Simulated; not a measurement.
How long does HSE06 take for Hf30Nb2O64?

The system is a supercell of composition Hf30Nb2O64. A run at the HSE06 level (96 atoms, 1×1×1 shifted k mesh) needed 95 s, on one NVIDIA GB300 GPU and 8 threads of an Arm Neoverse V2. Every run below took under five minutes.

Cell: 96 atoms, edges of 10.457, 10.035 and 10.083 Å, angles of 90°, 11.02 Å³ per atom. Single point with forces, populations and analysis of states, computed with an electronic-structure code. Settings: plane waves to 420 eV with PAW; a 1×1×1 shifted k mesh; no spin polarisation; symmetry off. HSE06 took 95 s on one NVIDIA GB300 GPU and 8 threads of an Arm Neoverse V2. Result: gap 1.10 eV, largest force 0.315 eV/Å.

Starting cell: 96 atoms, edges of 10.457, 10.035 and 10.083 Å, angles of 90°, 11.02 Å³ per atom. Its atoms' positions may differ from those above. Relaxation of the atoms, computed with an electronic-structure code. Further output: populations. Settings: plane waves to 420 eV with PAW; a 1×1×1 shifted k mesh; no spin polarisation; symmetry off. PBEsol took 30 s on one NVIDIA GB300 GPU and 8 threads of an Arm Neoverse V2. Result: gap 0.32 eV.

The HSE06 run was launched with:
    dft run in.yaml --threads 8 --pin off --max-ram 118750MiB --runs-dir r --events-out ev --progress --plain --backend cuda --devices 0,

Times are wall-clock times, each measured once on a host shared with other jobs, which makes it rough. Other jobs may have used the GPU too. The program was a development build of December 2026, and later builds may differ in speed. Gaps lie between the cell's highest filled and lowest empty level on the k mesh. The results hold for the settings shown, and need not be converged.
